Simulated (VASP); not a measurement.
# The cost of calculations on VS2

The system is a crystal of composition VS2. A run at the r²SCAN+U level (3 atoms, 6×6×6 k mesh) finished in 97 s in VASP, with 1 MPI rank on an Intel Xeon Platinum 8488C (Sapphire Rapids).

Cell: 3 atoms, space group Fm-3m, edges of 4.118 Å, angles of 60°, 16.46 Å³ per atom. Single points with populations, computed with VASP 6.6.1. Settings: spin-polarised.

| Method | Basis | k mesh | Gap (eV) | Pressure (GPa) | Net moment (μB) | Wall time | Hardware | Notes |
| --- | --- | --- | --- | --- | --- | --- | --- | --- |
| PBE | PAW (S, V_sv), 500 eV | 8×8×8 | none | 1.1 | 1.52 | 2.6 min | 1 MPI rank, Intel Xeon Platinum 8375C (Ice Lake) |  |
| r²SCAN+U | PAW (S, V_sv), 520 eV | 6×6×6 | none | 15.3 | 2.30 | 97 s | 1 MPI rank, Intel Xeon Platinum 8488C (Sapphire Rapids) | U = 7 eV on V |

No ratio is drawn from the two times, since the runs differ in hardware and settings.

The r²SCAN+U run was launched with `mpirun -np 1 vasp_std > vasp.out`.

Each time is the wall time of a single run on a shared host, where other jobs can slow it. The results hold for the settings shown, and need not be converged.
